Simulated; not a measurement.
# C7H13GeN at 3 levels of theory: results, times and hardware

C7H13GeN has 22 atoms, and is taken here as neutral and with spin multiplicity 3, which need not be its ground state. A run at the PBE0-D4/def2-TZVP level (374 basis functions) took 53 s, on 4 threads of an Arm Neoverse V1. Every run below took under a minute.

Neighbour distances include: Ge–N 1.85 Å, Ge–C 1.94 to 1.95 Å, C–N 1.45 Å, C–C 1.34 Å. Single points, computed with an electronic-structure code. Settings: def2-TZVP (374 functions); unrestricted; no search from other starts. Hardware for each run: 4 threads of an Arm Neoverse V1.

| Method | Energy (hartree) | Wall time | Notes |
| --- | --- | --- | --- |
| PBE-D4 | −2405.48234 | 21 s | started from an earlier run |
| r²SCAN-D4 | −2406.02483 | 36 s | started from an earlier run |
| PBE0-D4 | −2405.57467 | 53 s |  |

No ratio to PBE-D4 is drawn for r²SCAN-D4 or PBE0-D4, because of different settings or a start from an earlier run.

The PBE0-D4 run was launched with `dft run in.yaml --threads 4 --pin off --events-out ev --progress --plain --max-ram 6963MiB`.

Each time is the wall time of a single run on a shared host, where other jobs can slow it. The times of the program are those of a development build of December 2026. Results belong to these settings; their convergence is not shown here.
